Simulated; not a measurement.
# The cost of calculations on C2H7BZn

C2H7BZn has 11 atoms, and is taken here as neutral and with spin multiplicity 1. A run at the r²SCAN-D4/def2-SVP level (108 basis functions) took 2.3 s, on 2 threads of an Arm Neoverse V1. Every run below took under ten seconds.

Neighbour distances: Zn–B 2.16 Å, B–C 1.60 Å, C–H 1.09 Å, B–H 1.19 Å. Single points, computed with an electronic-structure code. Hardware for each run: 2 threads of an Arm Neoverse V1.
- r²SCAN-D4 (def2-SVP, 108 functions; no search from other starts): 2.3 s; energy −1884.23028 hartree
- HF (STO-3G, 40 functions): 0.91 s; energy −1860.49701 hartree

No ratio is drawn from the two times, since the runs differ in settings.

The r²SCAN-D4/def2-SVP run was launched with `dft run input.yaml --threads 2 --pin off --max-ram 4350MiB --events-out events.jsonl --progress --plain --runs-dir runs`.

Times are wall-clock times, each measured once on a shared host, where other jobs can slow it. The times of the program are those of a development build of December 2026. Unless noted, its times include a search for a lower state from other starts. The results hold for the settings shown, and need not be converged.
